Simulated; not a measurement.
# What HF and r²SCAN cost for C3H6Te

C3H6Te (SMILES C#C.C[TeH]) has 10 atoms, and is taken here as neutral and with spin multiplicity 1. A run at the r²SCAN-D4/def2-SVP level (98 basis functions) finished in 0.83 s, on 2 threads of an Intel Xeon Platinum 8375C (Ice Lake).

Neighbour distances: C–Te 2.16 Å, C–C 1.19 Å, Te–H 1.65 Å, C–H 1.05 to 1.08 Å. No bond of normal length joins CH4Te and C2H2, which come within 3.04 Å. Single points, run with an electronic-structure code. Each run used 2 threads of an Intel Xeon Platinum 8375C (Ice Lake).

| Method | Basis | Energy (hartree) | Wall time | Notes |
| --- | --- | --- | --- | --- |
| r²SCAN-D4 | def2-SVP (98 functions) | −385.77559 | 0.83 s | no search from other starts; core potential |
| HF | STO-3G (48 functions) | −6662.70368 | 0.30 s |  |

No ratio is drawn from the two times, since the runs differ in settings.

The r²SCAN-D4/def2-SVP run was launched with `dft run input.yaml --threads 2 --pin off --max-ram 4350MiB --events-out events.jsonl --progress --plain --runs-dir runs`.

Times are wall-clock times, each measured once on a host shared with other jobs, which makes it rough. The times of the program are those of a development build of December 2026. Unless noted, its times include a search for a lower state from other starts. Results belong to these settings; their convergence is not shown here.
